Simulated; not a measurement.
# What PBE and HSE06 cost for Al47N47O

The system is a supercell of composition Al47N47O. A run at the HSE06 level (95 atoms, 1×1×1 shifted k mesh) took 8.8 min, on 8 threads of an Arm Neoverse V1, building on an earlier run. Every run below took under ten minutes.

Cell: 95 atoms, edges of 10.842, 10.842 and 10.035 Å, angles of 90°, 90° and 120°, 10.75 Å³ per atom. Single points with forces, run with an electronic-structure code. Settings: spin-polarised; total moment held. Each run used 8 threads of an Arm Neoverse V1.

| Method | Basis | k mesh | Gap (eV) | Largest force (eV/Å) | Net moment (μB) | Wall time | Notes |
| --- | --- | --- | --- | --- | --- | --- | --- |
| PBE | PAW (an earlier set), 420 eV | 2×2×2 shifted | 0.63 | 0.058 | 2.00 | 1.9 min | started from an earlier run; also populations, field gradients and analysis of states |
| r²SCAN | PAW (an earlier set), 500 eV | 1×1×1 shifted | 0.80 | 0.182 | 2.00 | 58 s |  |
| HSE06 | PAW (an earlier set), 420 eV | 1×1×1 shifted | 1.23 | 0.260 | 2.00 | 8.8 min | started from an earlier run; also populations, field gradients and analysis of states |

No ratio to PBE is drawn for r²SCAN or HSE06, since the runs differ in settings.

The HSE06 run was launched with `dft run input.yaml --threads 8 --pin off --max-ram 19783MiB --backend cpu --events-out ev --progress --plain --runs-dir out`.

Each time is the wall time of a single run on a host shared with other jobs, which makes it rough. The program was a development build of December 2026, and later builds may differ in speed. With spin, its times can include a search for a lower state. Gaps lie between the cell's highest filled and lowest empty level on the k mesh. The results hold for the settings shown, and need not be converged.
